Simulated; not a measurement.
# How long does CCSD(T) take for BSiH3Cl?

BSiH3Cl has 6 atoms, and is taken here as neutral and with spin multiplicity 2. A run at the CCSD(T)/def2-TZVPP level (157 basis functions) finished in 56 s, on 2 threads of an Arm Neoverse V2.

Neighbour distances: B–Cl 1.75 Å, B–Si 1.94 Å, Si–H 1.48 Å, B–H 1.19 Å. Single points, run with an electronic-structure code. Settings: def2-TZVPP (157 functions); unrestricted. Each one ran with 2 threads of an Arm Neoverse V2.

| Method | Energy (hartree) | Correlation energy (hartree) | Wall time | Notes |
| --- | --- | --- | --- | --- |
| PBE-D4 | −775.96997 | – | 2.5 s |  |
| r²SCAN-D4 | −776.27666 | – | 6.0 s |  |
| B3LYP-D4 | −776.40043 | – | 3.6 s |  |
| PBE0-D4 | −776.04220 | – | 3.6 s |  |
| ωB97M-V | −776.28123 | – | 12 s |  |
| CCSD(T) | −775.33799 | −0.46101 | 56 s | 11 frozen orbitals |

No ratio to PBE-D4 is drawn for the higher levels, because of different settings or searches for a lower state.

Neighbour distances at the start: B–Cl 1.77 Å, B–Si 1.95 Å, Si–H 1.50 Å, B–H 1.21 Å. Geometry optimisations, computed with an electronic-structure code. Settings: def2-TZVP (123 functions); unrestricted.

| Method | Energy (hartree) | Correlation energy (hartree) | Dipole (D) | Wall time | Hardware |
| --- | --- | --- | --- | --- | --- |
| PBE0-D4 | −776.04160 | – | 1.43 | 34 s | 1 thread, Intel Xeon Platinum 8259CL (Cascade Lake) |
| MP2 | −775.25968 | −0.38306 | – | 40 s | 1 thread, AMD EPYC 7R43 (Zen 3) |

No cost ratio is given, since the runs differ in hardware and settings.

The CCSD(T)/def2-TZVPP run was launched with `dft run in.yaml --threads 2 --pin off --events-out ev --progress --plain --max-ram 4352MiB`.

Times are wall-clock times, each measured once on a shared host, where other jobs can slow it. The times of the program are those of a development build of December 2026. Unless noted, its times include a search for a lower state from other starts. The results hold for the settings shown, and need not be converged.
